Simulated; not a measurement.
# What r²SCAN and CCSD(T) cost for ZnNH3F

ZnNH3F (SMILES [NH3+][Zn][F]) has 6 atoms, and is taken here with a charge of +1 and with spin multiplicity 1. A run at the CCSD(T)/def2-TZVP level (128 basis functions) needed 89 s, on 1 thread of an Arm Neoverse N1. Every run below took under five minutes.

Neighbour distances: Zn–F 1.71 Å, Zn–N 1.95 Å, N–H 1.03 Å. Single points, computed with an electronic-structure code. Each one ran with 1 thread of an Arm Neoverse N1.
- PBE0 (def2-TZVPD, 155 functions; also forces): 9.9 s; energy −1935.24148 hartree, HOMO–LUMO gap 7.97 eV
- CCSD(T) (def2-TZVP, 128 functions; 7 frozen orbitals): 89 s; energy −1934.39993 hartree, correlation energy −1.08371 hartree

No cost ratio is given, since the runs differ in settings.

Another geometry was used too. Neighbour distances: Zn–F 1.67 Å, Zn–N 2.01 Å, N–H 1.03 Å. Single point, run with an electronic-structure code. Settings: def2-SVP (74 functions); no search from other starts. r²SCAN-D4 took 3.0 s on 1 thread of an Arm Neoverse N1. Result: energy −1935.11003 hartree.

The CCSD(T)/def2-TZVP run was launched with `dft run input.yaml --threads 1 --pin off --max-ram 2610MiB --events-out events.jsonl --progress --plain --runs-dir runs`.

Each time is the wall time of a single run on a shared host, where other jobs can slow it. The program was a development build of December 2026, and later builds may differ in speed. Unless noted, its times include a search for a lower state from other starts. The results hold for the settings shown, and need not be converged.
